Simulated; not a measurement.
# TeO3 at 2 levels of theory: results, times and hardware

The system is a crystal of composition TeO3. A relaxation of cell and atoms at the r²SCAN+rVV10 level (4 atoms, 8×8×8 k mesh) took 13 s, on 2 threads of an AMD EPYC 7R13 (Zen 3). Every run below took under a minute.

Starting cell: 4 atoms, space group I4/mmm, edges of 3.865 Å, angles of 123.3°, 123.3° and 84.4°, 9.65 Å³ per atom. Relaxation of cell and atoms, run with an electronic-structure code. Settings: plane waves to 500 eV with PAW; an 8×8×8 k mesh; no spin polarisation. r²SCAN+rVV10 took 13 s on 2 threads of an AMD EPYC 7R13 (Zen 3). Result: relaxed volume 9.63 Å³/atom, no gap.

Starting cell: 4 atoms, space group I4/mmm, edges of 4.866 Å, angles of 135.6°, 135.6° and 64.5°, 13.88 Å³ per atom. Relaxation of cell and atoms, run with an electronic-structure code. Settings: plane waves to 420 eV with PAW; an 8×8×8 k mesh; no spin polarisation. PBEsol took 22 s on 2 threads of an AMD EPYC 7R13 (Zen 3). Result: relaxed volume 9.65 Å³/atom, no gap.

The r²SCAN+rVV10 run was launched with `dft run input.yaml --threads 2 --pin off --max-ram 29491MiB --backend cpu --events-out ev --progress --plain --runs-dir out`.

Times are wall-clock times, each measured once on a shared host, where other jobs can slow it. The times of the program are those of a development build of December 2026. The results hold for the settings shown, and need not be converged.
